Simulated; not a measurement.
# What PBEsol and r²SCAN cost for PdF4

The system is a periodic cell of composition PdF4. A relaxation of cell and atoms at the r²SCAN+rVV10 level (10 atoms, 4×6×4 k mesh) took 2.1 min, on 4 threads of an Arm Neoverse V1. Every run below took under five minutes.

Starting cell: 10 atoms, edges of 5.062, 4.717 and 5.399 Å, angles of 90°, 90.3° and 90°, 12.89 Å³ per atom. Relaxation of cell and atoms, computed with an electronic-structure code. Further output: fields on a grid. Settings: plane waves to 500 eV with PAW; a 4×6×4 k mesh; no spin polarisation. r²SCAN+rVV10 took 2.1 min on 4 threads of an Arm Neoverse V1. Result: relaxed volume 11.53 Å³/atom, no gap.

Starting cell: 10 atoms, space group P2_1/c, edges of 4.431, 4.374 and 6.467 Å, angles of 90°, 98.7° and 90°, 12.39 Å³ per atom. Relaxation of cell and atoms, computed with an electronic-structure code. Settings: plane waves to 420 eV with PAW; a 6×6×4 k mesh; no spin polarisation. PBEsol took 3.3 min on 4 threads of an Arm Neoverse V1. Result: relaxed volume 12.89 Å³/atom, no gap.

The r²SCAN+rVV10 run was launched with `dft run input.yaml --threads 4 --pin off --max-ram 4608MiB --backend cpu --events-out ev --progress --plain --runs-dir out`.

Each time is the wall time of a single run on a host shared with other jobs, which makes it rough. The program was a development build of December 2026, and later builds may differ in speed. The results hold for the settings shown, and need not be converged.
